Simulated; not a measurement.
# CH6GeOS at 4 levels of theory: results, times and hardware

CH6GeOS (SMILES CO.[SH][GeH]) has 10 atoms, and is taken here as neutral and with spin multiplicity 1. A run at the MP2/cc-pVTZ level (221 basis functions) took 9.9 s, on 1 thread of an Intel Xeon at 2.7 GHz.

Neighbour distances include: Ge–S 2.23 Å, C–O 1.41 Å, Ge–H 1.59 Å, S–H 1.34 Å. No bond of normal length joins CH4O and GeH2S, which come within 2.99 Å. Single points, computed with an electronic-structure code. Settings: cc-pVTZ (221 functions). Each run used 1 thread of an Intel Xeon at 2.7 GHz.
- ωB97X: 27 s; energy −2592.22649 hartree
- B2PLYP (16 frozen orbitals): 15 s; energy −2591.61516 hartree
- MP2 (16 frozen orbitals): 9.9 s; energy −2589.99068 hartree, correlation energy −0.78380 hartree

With matching settings and hardware, B2PLYP took about 0.56 times as long as ωB97X, and MP2 about 0.37 times. A ratio under one can come from fewer iterations or a quieter host.

Another geometry was used too. Neighbour distances include: Ge–S 2.29 Å, C–O 1.42 Å, Ge–H 1.66 Å, S–H 1.32 Å. No bond of normal length joins CH4O and GeH2S, which come within 2.39 Å. Single point, computed with an electronic-structure code. Settings: def2-SVP (108 functions); no search from other starts. r²SCAN-D4 took 2.0 s on 2 threads of an Arm Neoverse V1. Result: energy −2591.56135 hartree.

The MP2/cc-pVTZ run was launched with `dft run run.yaml --threads 1 --pin off --max-ram 2610MiB --events-out events.jsonl --progress --plain --runs-dir runs`.

Times are wall-clock times, each measured once on a shared host, where other jobs can slow it. The program was a development build of December 2026, and later builds may differ in speed. Unless noted, its times include a search for a lower state from other starts. Results belong to these settings; their convergence is not shown here.
